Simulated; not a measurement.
# The cost of calculations on SrCu2Sb2

The system is a crystal of composition SrCu2Sb2. A relaxation of cell and atoms at the r²SCAN level (10 atoms, 8×8×4 k mesh) took 8.3 min, on 2 threads of an AMD EPYC (Zen 3). Every run below took under ten minutes.

Starting cell: 10 atoms, space group P4/nmm, edges of 4.566, 4.566 and 10.759 Å, angles of 90°, 22.43 Å³ per atom. Relaxations of cell and atoms, computed with an electronic-structure code. Settings: an 8×8×4 k mesh; no spin polarisation.

| Method | Basis | Relaxed volume (Å³/atom) | Gap (eV) | Wall time | Hardware |
| --- | --- | --- | --- | --- | --- |
| LDA | PAW, 420 eV | 21.01 | none | 4.9 min | 4 threads, Intel Xeon at 2.5 GHz (Skylake/Cascade Lake) |
| PBEsol | PAW, 420 eV | 21.75 | none | 4.0 min | 4 threads, Intel Xeon at 2.5 GHz (Skylake/Cascade Lake) |
| r²SCAN | PAW, 500 eV | 22.42 | none | 8.3 min | 2 threads, AMD EPYC (Zen 3) |

No ratio to LDA is drawn for r²SCAN, since the runs differ in hardware and settings.

The r²SCAN run was launched with `dft run input.yaml --threads 2 --pin off --max-ram 5120MiB --backend cpu --events-out ev --progress --plain --runs-dir out`.

Times are wall-clock times, each measured once on a shared host, where other jobs can slow it. The times of the program are those of a development build of December 2026. Results belong to these settings; their convergence is not shown here.
